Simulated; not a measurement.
# CH5BN: results and run times by method

CH5BN has 8 atoms, and is taken here with a charge of +1 and with spin multiplicity 1. A run at the CCSD(T)/def2-TZVPP level (163 basis functions) needed 21 s, on 2 threads of an Arm Neoverse V1.

Neighbour distances include: C–N 1.28 Å, B–N 1.50 Å, N–H 1.02 Å, C–H 1.09 Å. Single points, run with an electronic-structure code. Settings: def2-TZVPP (163 functions). Each run used 2 threads of an Arm Neoverse V1.

| Method | Energy (hartree) | Correlation energy (hartree) | HOMO–LUMO gap (eV) | Wall time | Notes |
| --- | --- | --- | --- | --- | --- |
| PBE-D4 | −120.29783 | – | – | 1.6 s |  |
| r²SCAN-D4 | −120.38995 | – | – | 3.0 s |  |
| B3LYP-D4 | −120.48624 | – | – | 2.5 s |  |
| PBE0-D4 | −120.31691 | – | 6.68 | 2.6 s |  |
| ωB97M-V | −120.40838 | – | – | 7.0 s |  |
| CCSD(T) | −120.20650 | −0.49411 | – | 21 s | 3 frozen orbitals |

With matching settings and hardware, r²SCAN-D4 took about 1.9 times as long as PBE-D4, ωB97M-V about 4.4 times and CCSD(T) about 13 times.

The CCSD(T) run was launched with `dft run in.yaml --threads 2 --pin off --events-out ev --progress --plain --max-ram 4352MiB`.

Times are wall-clock times, each measured once on a shared host, where other jobs can slow it. The times of the program are those of a development build of December 2026. Unless noted, its times include a search for a lower state from other starts. Results belong to these settings; their convergence is not shown here.
